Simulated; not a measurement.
LiAlCl3: results and run times by method

LiAlCl3 has 5 atoms, and is taken here with a charge of +1 and with spin multiplicity 1. A run at the CCSD(T)/def2-TZVPPD level (223 basis functions) took 51 s, on 4 threads of an Arm Neoverse V2.

Neighbour distances: Al–Cl 2.02 to 2.11 Å, Li–Cl 2.38 Å, Li–Al 2.99 Å. Single points, run with an electronic-structure code. Each run used 4 threads of an Arm Neoverse V2.

Method     Basis                        Energy (hartree)  Correlation energy (hartree)  Wall time  Notes
PBE-D4     def2-TZVPPD (223 functions)  −1629.89808       –                             1.9 s
revPBE-D4  def2-TZVPPD (223 functions)  −1630.31767       –                             2.0 s
B97M-V     def2-TZVPPD (223 functions)  −1630.23273       –                             8.0 s
r²SCAN-D4  def2-TZVPPD (223 functions)  −1630.50411       –                             4.3 s
HF         STO-3G (41 functions)        −1610.25655       –                             0.10 s
B3LYP-D4   def2-TZVPPD (223 functions)  −1630.69620       –                             3.2 s
HSE06-D4   def2-TZVPPD (223 functions)  −1630.00784       –                             3.1 s
ωB97M-V    def2-TZVPPD (223 functions)  −1630.53768       –                             8.5 s
B2PLYP     def2-TZVPPD (223 functions)  −1630.11459       –                             5.0 s      20 frozen orbitals
MP2        def2-QZVPPD (348 functions)  −1628.73763       −0.72613                      9.0 s      20 frozen orbitals
CCSD(T)    def2-TZVPPD (223 functions)  −1628.71080       −0.74479                      51 s       20 frozen orbitals

With matching settings and hardware, ωB97M-V/def2-TZVPPD took about 4.4 times as long as PBE-D4/def2-TZVPPD, B2PLYP/def2-TZVPPD about 2.6 times and CCSD(T)/def2-TZVPPD about 26 times. No ratio to PBE-D4/def2-TZVPPD is drawn for MP2/def2-QZVPPD, since the runs differ in settings.

The CCSD(T)/def2-TZVPPD run was launched with:
    dft run in.yaml --threads 4 --pin off --events-out ev --progress --plain --max-ram 9574MiB

Times are wall-clock times, each measured once on a host shared with other jobs, which makes it rough. The times of the program are those of a development build of December 2026. Unless noted, its times include a search for a lower state from other starts. Results belong to these settings; their convergence is not shown here.
